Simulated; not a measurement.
# Timings for C4H12F2N2Ti: PBE, MP2 and more

C4H12F2N2Ti has 21 atoms, and is taken here as neutral and with spin multiplicity 1. A run at the MP2/def2-TZVP level (365 basis functions) needed 15 s, on 4 threads of an Intel Xeon 6975P-C (Granite Rapids), building on an earlier run. Every run below took under a minute.

Neighbour distances include: Ti–F 1.78 Å, Ti–N 1.88 Å, Ti–C 2.79 to 2.92 Å, C–N 1.44 to 1.45 Å. Single points, run with an electronic-structure code. Settings: no search from other starts. Each run used 4 threads of an Intel Xeon 6975P-C (Granite Rapids).

| Method | Basis | Energy (hartree) | Correlation energy (hartree) | HOMO–LUMO gap (eV) | Dipole (D) | Wall time | Notes |
| --- | --- | --- | --- | --- | --- | --- | --- |
| PBE-D4 | def2-TZVP (365 functions) | −1317.96914 | – | 3.07 | – | 5.5 s | started from an earlier run |
| r²SCAN-D4 | def2-TZVP (365 functions) | −1318.44444 | – | 3.38 | – | 9.0 s | started from an earlier run |
| HF | 6-31G (123 functions) | −1314.58794 | – | 12.36 | – | 1.8 s |  |
| B3LYP-D4 | 6-31G (123 functions) | −1318.39803 | – | 4.77 | – | 2.7 s |  |
| PBE0-D4 | def2-TZVP (365 functions) | −1317.99063 | – | 5.33 | 3.26 | 18 s | started from an earlier run; also forces |
| ωB97X-V | def2-TZVP (365 functions) | −1318.41906 | – | 9.92 | – | 19 s | started from an earlier run |
| B2PLYP | def2-TZVP (365 functions) | −1318.16890 | – | – | – | 18 s | 13 frozen orbitals; started from an earlier run |
| MP2 | def2-TZVP (365 functions) | −1316.99598 | −2.00688 | – | – | 15 s | 13 frozen orbitals; started from an earlier run |

With matching settings and hardware, B3LYP-D4/6-31G took about 1.5 times as long as HF/6-31G. No ratio to HF/6-31G is drawn for the other higher levels, since the runs differ in settings.

The MP2/def2-TZVP run was launched with `dft run in.yaml --threads 4 --pin off --events-out ev --progress --plain --max-ram 6963MiB`.

Each time is the wall time of a single run on a shared host, where other jobs can slow it. The program was a development build of December 2026, and later builds may differ in speed. Results belong to these settings; their convergence is not shown here.
